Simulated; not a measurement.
# Ni16Te2 at 3 levels of theory: results, times and hardware

The system is a slab of composition Ni16Te2. A run at the r²SCAN level (18 atoms, 7×7×1 k mesh) needed 28 s, on one NVIDIA H100 GPU and 2 threads of an AMD EPYC 7R13 (Zen 3). Every run below took under a minute.

Cell: 18 atoms, edges of 4.978, 4.978 and 21.780 Å, angles of 90°. Single points with forces, computed with an electronic-structure code. Settings: a 7×7×1 k mesh; spin-polarised. Each run used one NVIDIA H100 GPU and 2 threads of an AMD EPYC 7R13 (Zen 3).
- PBE (plane waves to 420 eV with PAW): 26 s; no gap, largest force 0.559 eV/Å, net moment 9.42 μB
- PBEsol (plane waves to 420 eV with PAW): 27 s; no gap, largest force 0.738 eV/Å, net moment 9.46 μB
- r²SCAN (plane waves to 500 eV with PAW): 28 s; no gap, largest force 0.628 eV/Å, net moment 11.37 μB

No ratio to PBE is drawn for r²SCAN, since the runs differ in settings. The forces show that the atoms are well away from equilibrium.

Each time is the wall time of a single run on a host shared with other jobs, which makes it rough. Other jobs may have used the GPU too. The times of the program are those of a development build of December 2026. Results belong to these settings; their convergence is not shown here.
